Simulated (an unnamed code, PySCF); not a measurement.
# C4H7NOSSi at 4 levels of theory: results, times and hardware

C4H7NOSSi (SMILES COc1scnc1[SiH3]) has 15 atoms, and is taken here as neutral and with spin multiplicity 1. A run at the CCSD(T)/def2-SVP level (155 basis functions) finished in 3.0 min in the unnamed code, on 2 threads of an AMD EPYC (Zen 3).

Neighbour distances include: C–S 1.76 Å, Si–C 1.88 Å, C–O 1.34 to 1.42 Å, C–N 1.29 to 1.38 Å. Single points, computed with the unnamed code. Each one ran with 2 threads of an AMD EPYC (Zen 3).

| Method | Basis | Energy (hartree) | Correlation energy (hartree) | Wall time | Notes |
| --- | --- | --- | --- | --- | --- |
| MP2 | def2-TZVPP (368 functions) | −972.78661 | −1.37873 | 61 s | 16 frozen orbitals |
| CCSD(T) | def2-SVP (155 functions) | −972.05181 | −1.21270 | 3.0 min | 16 frozen orbitals |

No cost ratio is given, since the runs differ in settings.

Another geometry was used too. Neighbour distances include: C–S 1.74 to 1.75 Å, Si–C 1.88 Å, C–O 1.34 to 1.41 Å, C–N 1.27 to 1.36 Å. NMR calculation, run with PySCF 2.14.0 (with in-house routines). Settings: pcSseg-1 (185 functions); density fitting; PBE0. Result: mean C shielding 59.6 ppm, mean H shielding 26.91 ppm, HOMO–LUMO gap 5.94 eV.

Neighbour distances include: C–S 1.74 to 1.75 Å, Si–C 1.88 Å, C–O 1.34 to 1.41 Å, C–N 1.27 to 1.36 Å. Single point, run with the unnamed code. Settings: def2-SVP (155 functions); no search from other starts. r²SCAN-D4 took 11 s on 2 threads of an AMD EPYC (Zen 3). Result: energy −973.62634 hartree, HOMO–LUMO gap 4.37 eV.

The CCSD(T)/def2-SVP run was launched with `dft run input.yaml --threads 2 --pin off --max-ram 5220MiB --events-out events.jsonl --progress --plain --runs-dir runs`.

Each time is the wall time of a single run on a host shared with other jobs, which makes it rough. The times of the unnamed code are those of a development build of December 2026. Unless noted, its times include a search for a lower state from other starts. The results hold for the settings shown, and need not be converged.
